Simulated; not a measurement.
# The cost of calculations on TiSi6

TiSi6 has 7 atoms, and is taken here as neutral and with spin multiplicity 3, which need not be its ground state. A run at the PBE0-D4/def2-TZVP level (267 basis functions) needed 2.4 min, on 4 threads of an Arm Neoverse V2.

Neighbour distances: Ti–Si 2.48 to 3.29 Å, Si–Si 2.38 to 2.56 Å. Single points, computed with an electronic-structure code. Settings: def2-TZVP (267 functions); unrestricted; no search from other starts. Each one ran with 4 threads of an Arm Neoverse V2.

| Method | Energy (hartree) | Wall time | Notes |
| --- | --- | --- | --- |
| PBE-D4 | −2585.38629 | 18 s | started from an earlier run |
| r²SCAN-D4 | −2586.24898 | 1.7 min | started from an earlier run |
| PBE0-D4 | −2585.51825 | 2.4 min |  |

No ratio to PBE-D4 is drawn for r²SCAN-D4 or PBE0-D4, because of different settings or a start from an earlier run.

The PBE0-D4 run was launched with `dft run in.yaml --threads 4 --pin off --events-out ev --progress --plain --max-ram 4787MiB`.

Times are wall-clock times, each measured once on a shared host, where other jobs can slow it. The program was a development build of December 2026, and later builds may differ in speed. Results belong to these settings; their convergence is not shown here.
